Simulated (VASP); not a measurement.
# Timings for Mg5Cd: LDA and r²SCAN

The system is a crystal of composition Mg5Cd. A run at the r²SCAN level (6 atoms, 8×8×2 k mesh) needed 86 s in VASP, with 1 MPI rank on an Intel Xeon 6975P-C (Granite Rapids). Every run below took under five minutes.

Cell: 6 atoms, space group P-6m2, edges of 3.149, 3.149 and 15.913 Å, angles of 90°, 90° and 120°, 22.78 Å³ per atom. Single points with forces and stress, computed with VASP 6.6.1. Settings: an 8×8×2 k mesh; no spin polarisation.

| Method | Basis | Gap (eV) | Pressure (GPa) | Largest force (eV/Å) | Wall time | Hardware |
| --- | --- | --- | --- | --- | --- | --- |
| LDA | PAW (Cd, Mg), 600 eV | none | −3.2 | 0.226 | 86 s | 1 MPI rank, Intel Xeon (Emerald Rapids) |
| r²SCAN | PAW (Cd, Mg), 520 eV | none | −1.2 | 0.125 | 86 s | 1 MPI rank, Intel Xeon 6975P-C (Granite Rapids) |

No ratio is drawn from the two times, since the runs differ in hardware and settings. The time of r²SCAN includes a first step with PBE, which took 18 s.

Each step of the r²SCAN run was launched with `mpirun -np 1 vasp_std > vasp.out`.

Each time is the wall time of a single run on a shared host, where other jobs can slow it. Results belong to these settings; their convergence is not shown here.
